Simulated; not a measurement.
# What PBEsol and HSE06 cost for Li16S5O3

The system is a periodic cell of composition Li16S5O3. A run at the HSE06 level (96 atoms, 1×1×1 k mesh) finished in 3.5 min, on 7 threads of an Arm Neoverse V2. Every run below took under five minutes.

Cell: 96 atoms, space group P1, edges of 10.702 Å, angles of 90°, 12.77 Å³ per atom. Single point with forces, populations and analysis of states, run with an electronic-structure code. Settings: plane waves to 420 eV with PAW; a 1×1×1 k mesh; no spin polarisation. HSE06 took 3.5 min on 7 threads of an Arm Neoverse V2. Result: gap 4.32 eV, largest force 0.080 eV/Å.

Starting cell: 96 atoms, space group P1, edges of 10.495 Å, angles of 90°, 12.04 Å³ per atom. Relaxation of the atoms and part of the cell, computed with an electronic-structure code. Further output: populations. Settings: plane waves to 420 eV with PAW; a 1×1×1 shifted k mesh; no spin polarisation; symmetry off. PBEsol took 4.7 min on 7 threads of an Arm Neoverse V2. Result: relaxed volume 12.77 Å³/atom, gap 3.57 eV.

The HSE06 run was launched with `dft run in.yaml --threads 7 --pin off --max-ram 13300MiB --runs-dir r --events-out ev --progress --plain`.

Times are wall-clock times, each measured once on a host shared with other jobs, which makes it rough. The times of the program are those of a development build of December 2026. Gaps are read on the k mesh, which can miss the band edges. Results belong to these settings; their convergence is not shown here.
